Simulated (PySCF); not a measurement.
# The cost of calculations on GdH5S3O

GdH5S3O has 10 atoms, and is taken here as neutral and with spin multiplicity 1. A run at the TPSSh level (126 basis functions) needed 15 s in PySCF, on 2 threads of an Arm Neoverse V1, building on an earlier run.

Neighbour distances include: Gd–S 2.62 to 2.66 Å, Gd–O 2.40 Å, Gd–H 2.78 Å, S–H 1.35 to 1.36 Å. Single points with forces, run with PySCF 2.14.0. Settings: Gd lcecp-1-SVP with ECP53, S def2-SVP, H def2-SVP, O def2-SVP (126 functions); density fitting; 7 f electrons in the core, outside the multiplicity; started from an earlier run. Each run used 2 threads of an Arm Neoverse V1.

| Method | Energy (hartree) | HOMO–LUMO gap (eV) | Dipole (D) | Wall time |
| --- | --- | --- | --- | --- |
| r²SCAN | −1308.37386 | 4.40 | 4.69 | 16 s |
| TPSSh | −1308.52318 | 4.80 | 4.69 | 15 s |

No cost ratio is given, because of a start from an earlier run.

The TPSSh run was launched with `OMP_NUM_THREADS=2 python run.py`.

Times are wall-clock times, each measured once on a shared host, where other jobs can slow it. The results hold for the settings shown, and need not be converged.
